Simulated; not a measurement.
# What r²SCAN and CCSD(T) cost for CH3GeO

CH3GeO (SMILES [CH2]1[O][GeH]1) has 6 atoms, and is taken here as neutral and with spin multiplicity 2. A run at the CCSD(T)/def2-SVP level (75 basis functions) finished in 40 s, on 1 thread of an AMD EPYC (Zen 3). Every run below took under a minute.

Neighbour distances include: Ge–O 1.99 Å, Ge–C 2.37 Å, C–O 1.30 Å, Ge–H 1.61 Å. Single points, computed with an electronic-structure code. Settings: unrestricted. Each run used 1 thread of an AMD EPYC (Zen 3).

| Method | Basis | Energy (hartree) | Correlation energy (hartree) | Wall time | Notes |
| --- | --- | --- | --- | --- | --- |
| MP2 | def2-TZVPP (152 functions) | −2190.43870 | −0.62626 | 27 s | 11 frozen orbitals |
| CCSD(T) | def2-SVP (75 functions) | −2189.97079 | −0.56484 | 40 s | 11 frozen orbitals |

No cost ratio is given, since the runs differ in settings.

Another geometry was used too. Neighbour distances include: Ge–O 1.92 Å, Ge–C 2.26 Å, C–O 1.32 Å, Ge–H 1.66 Å. Single point, run with an electronic-structure code. Settings: def2-SVP (75 functions); unrestricted; no search from other starts. r²SCAN-D4 took 7.8 s on 1 thread of an AMD EPYC (Zen 3). Result: energy −2191.63773 hartree.

The CCSD(T)/def2-SVP run was launched with `dft run input.yaml --threads 1 --pin off --max-ram 2610MiB --events-out events.jsonl --progress --plain --runs-dir runs`.

Times are wall-clock times, each measured once on a shared host, where other jobs can slow it. The times of the program are those of a development build of December 2026. Unless noted, its times include a search for a lower state from other starts. The results hold for the settings shown, and need not be converged.
